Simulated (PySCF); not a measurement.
The cost of calculations on P4SeS2

P4SeS2 has 7 atoms, and is taken here as neutral and with spin multiplicity 1. An NMR calculation at the PBE0/pcSseg-1 level (185 basis functions) finished in 38 s in PySCF, on 1 thread of an Arm Neoverse V2.

Neighbour distances: P–Se 2.24 to 2.26 Å, P–S 2.11 to 2.12 Å, P–P 2.25 Å. NMR calculations, computed with PySCF 2.14.0 (with in-house routines). Settings: pcSseg-1 (185 functions); density fitting. Each one ran with 1 thread of an Arm Neoverse V2.

Method   HOMO–LUMO gap (eV)  Wall time  Notes
PBE0     4.88                38 s       also field gradients, a triplet excitation and fields on a grid
ωB97X-D  8.27                38 s

No cost ratio is given, since the runs differ in settings.

Times are wall-clock times, each measured once on a host shared with other jobs, which makes it rough. The results hold for the settings shown, and need not be converged.
